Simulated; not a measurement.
# Timings for AlSi2H6: HF and r²SCAN

AlSi2H6 (SMILES [AlH3-][SiH+][SiH2]) has 9 atoms, and is taken here as neutral and with spin multiplicity 2. A run at the r²SCAN-D4/def2-SVP level (84 basis functions) finished in 2.6 s, on 2 threads of an Intel Xeon Platinum 8259CL (Cascade Lake). Every run below took under ten seconds.

Neighbour distances: Si–Si 2.26 Å, Al–Si 2.53 Å, Si–H 1.47 to 1.51 Å, Al–H 1.58 to 1.59 Å. Single points, computed with an electronic-structure code. Settings: unrestricted. Hardware for each run: 2 threads of an Intel Xeon Platinum 8259CL (Cascade Lake).

| Method | Basis | Energy (hartree) | Wall time | Notes |
| --- | --- | --- | --- | --- |
| r²SCAN-D4 | def2-SVP (84 functions) | −824.55189 | 2.6 s | no search from other starts |
| HF | STO-3G (33 functions) | −813.56007 | 0.24 s |  |

No ratio is drawn from the two times, since the runs differ in settings.

The r²SCAN-D4/def2-SVP run was launched with `dft run input.yaml --threads 2 --pin off --max-ram 4350MiB --events-out events.jsonl --progress --plain --runs-dir runs`.

Each time is the wall time of a single run on a host shared with other jobs, which makes it rough. The program was a development build of December 2026, and later builds may differ in speed. Unless noted, its times include a search for a lower state from other starts. The results hold for the settings shown, and need not be converged.
